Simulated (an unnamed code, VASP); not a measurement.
Timings for B32P33: PBE, HSE06 and more

The system is a supercell of composition B32P33 with a charge of −2 per cell. A run at the HSE06 level (65 atoms, 1×1×1 k mesh) finished in VASP, on one NVIDIA H100 GPU and 4 MPI ranks on an AMD EPYC 7R13 (Zen 3).

Cell: 65 atoms, edges of 9.040 Å, angles of 90°, 11.37 Å³ per atom. Single points with forces, populations and analysis of states, computed with the unnamed code. Settings: a 1×1×1 shifted k mesh; spin-polarised; symmetry off. Each one ran with one NVIDIA H100 GPU and 2 threads of an AMD EPYC 7R13 (Zen 3).

Method  Basis        Gap (eV)  Largest force (eV/Å)  Net moment (μB)  Wall time
LDA     PAW, 420 eV  0.04      0.170                 0.75             16 s
PBE     PAW, 420 eV  0.09      0.064                 0.98             18 s
r²SCAN  PAW, 500 eV  0.14      0.414                 1.00             25 s

No ratio to PBE is drawn for r²SCAN, since the runs differ in settings.

Cell: 65 atoms, edges of 9.040 Å, angles of 90°, 11.37 Å³ per atom. Its atoms' positions may differ from those above. Single points with forces, stress and populations, run with VASP 6.6.1. Settings: plane waves to 420 eV with PAW (B, P); a 1×1×1 k mesh; spin-polarised.

Method  Largest force (eV/Å)  Net moment (μB)  Hardware                                              Notes
PBEsol  0.613                 0.00             1 MPI rank, Intel Xeon
HSE06   0.562                 0.98             1 × NVIDIA H100 + 4 MPI ranks, AMD EPYC 7R13 (Zen 3)  PRECFOCK = Fast; also fields on a grid

The forces show that the atoms are well away from equilibrium.

Each step of the HSE06 run was launched with:
    mpirun -np 4 vasp_gam > vasp.out

Each time is the wall time of a single run on a host shared with other jobs, which makes it rough. Other jobs may have used the GPU too. The unnamed code was a development build of December 2026, and later builds may differ in speed. With spin, its times can include a search for a lower state. Gaps lie between the cell's highest filled and lowest empty level on the k mesh. The results hold for the settings shown, and need not be converged.
